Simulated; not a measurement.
What PBE and HSE06 cost for CuB63N64

The system is a supercell of composition CuB63N64. A run at the HSE06 level (128 atoms, 1×1×1 shifted k mesh) needed 67 s, on one NVIDIA H100 GPU and 4 threads of an AMD EPYC 7R13 (Zen 3), building on an earlier run. Every run below took under five minutes.

Cell: 128 atoms, edges of 9.953, 9.953 and 12.991 Å, angles of 90°, 90° and 120°, 8.71 Å³ per atom. Single points with forces, computed with an electronic-structure code. Settings: spin-polarised; total moment held. Each run used one NVIDIA H100 GPU and 4 threads of an AMD EPYC 7R13 (Zen 3).

Method  Basis                         k mesh         Gap (eV)  Largest force (eV/Å)  Net moment (μB)  Wall time  Notes
PBE     PAW (an earlier set), 420 eV  2×2×2 shifted  0.80      0.059                 2.00             28 s       started from an earlier run; also populations, field gradients and analysis of states
r²SCAN  PAW (an earlier set), 500 eV  1×1×1 shifted  1.37      0.451                 2.00             5.7 s
HSE06   PAW (an earlier set), 420 eV  1×1×1 shifted  2.51      0.657                 2.00             67 s       started from an earlier run; also populations, field gradients and analysis of states

No ratio to PBE is drawn for r²SCAN or HSE06, since the runs differ in settings.

Times are wall-clock times, each measured once on a shared host, where other jobs can slow it. Other jobs may have used the GPU too. The times of the program are those of a development build of December 2026. With spin, its times can include a search for a lower state. Gaps lie between the cell's highest filled and lowest empty level on the k mesh. The 1×1×1 mesh is coarse, and a denser one would cost more. Results belong to these settings; their convergence is not shown here.
